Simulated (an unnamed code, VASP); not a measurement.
# The cost of calculations on WC

The system is a crystal of composition WC. A run at the r²SCAN level (4 atoms, 6×6×6 k mesh) took 2.3 min in VASP, with 1 MPI rank on an Intel Xeon 6975P-C (Granite Rapids).

Cell: 4 atoms, space group Fd-3m, edges of 4.083 Å, angles of 60°, 12.03 Å³ per atom. Single points with bands on a path, run with VASP 6.6.1. Settings: plane waves to 520 eV with PAW (C, W_sv); a 6×6×6 k mesh; no spin polarisation. Hardware for each run: 1 MPI rank on an Intel Xeon 6975P-C (Granite Rapids).
- SCAN: 2.3 min; no gap, pressure −5.6 GPa
- r²SCAN: 2.3 min; no gap, pressure −1.6 GPa

Starting cell: 4 atoms, space group Fd-3m, edges of 4.491 Å, angles of 60°, 16.02 Å³ per atom. Relaxation of cell and atoms, run with the unnamed code. Settings: plane waves to 420 eV with PAW; a 6×6×6 k mesh; no spin polarisation; PBE. Result: relaxed volume 12.05 Å³/atom, no gap.

The r²SCAN run was launched with `mpirun -np 1 vasp_std > vasp.out`.

Each time is the wall time of a single run on a shared host, where other jobs can slow it. Results belong to these settings; their convergence is not shown here.
